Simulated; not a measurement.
# Timings for C4H10BFO: r²SCAN, CCSD(T) and more

C4H10BFO (SMILES C[O+]1CCC[BH-]1F) has 17 atoms, and is taken here as neutral and with spin multiplicity 1. A run at the CCSD(T)/def2-SVP level (148 basis functions) needed 38 s, on 4 threads of an Arm Neoverse V1.

Neighbour distances include: C–O 1.43 to 1.45 Å, B–F 1.39 Å, B–O 1.77 Å, C–C 1.52 to 1.54 Å. Single points, computed with an electronic-structure code. Each one ran with 4 threads of an Arm Neoverse V1.
- MP2 (def2-TZVPP, 357 functions; 7 frozen orbitals): 9.6 s; energy −357.75782 hartree, correlation energy −1.29162 hartree
- CCSD(T) (def2-SVP, 148 functions; 7 frozen orbitals): 38 s; energy −357.18678 hartree, correlation energy −1.12926 hartree

No cost ratio is given, since the runs differ in settings.

Another geometry was used too. Neighbour distances include: C–O 1.41 to 1.43 Å, B–F 1.38 Å, B–O 1.71 Å, C–C 1.52 to 1.53 Å. Single point, run with an electronic-structure code. Settings: def2-SVP (148 functions); no search from other starts. r²SCAN-D4 took 1.9 s on 4 threads of an Arm Neoverse V1. Result: energy −357.94427 hartree.

The CCSD(T)/def2-SVP run was launched with `dft run input.yaml --threads 4 --pin off --max-ram 7830MiB --events-out events.jsonl --progress --plain --runs-dir runs`.

Each time is the wall time of a single run on a shared host, where other jobs can slow it. The program was a development build of December 2026, and later builds may differ in speed. Unless noted, its times include a search for a lower state from other starts. The results hold for the settings shown, and need not be converged.
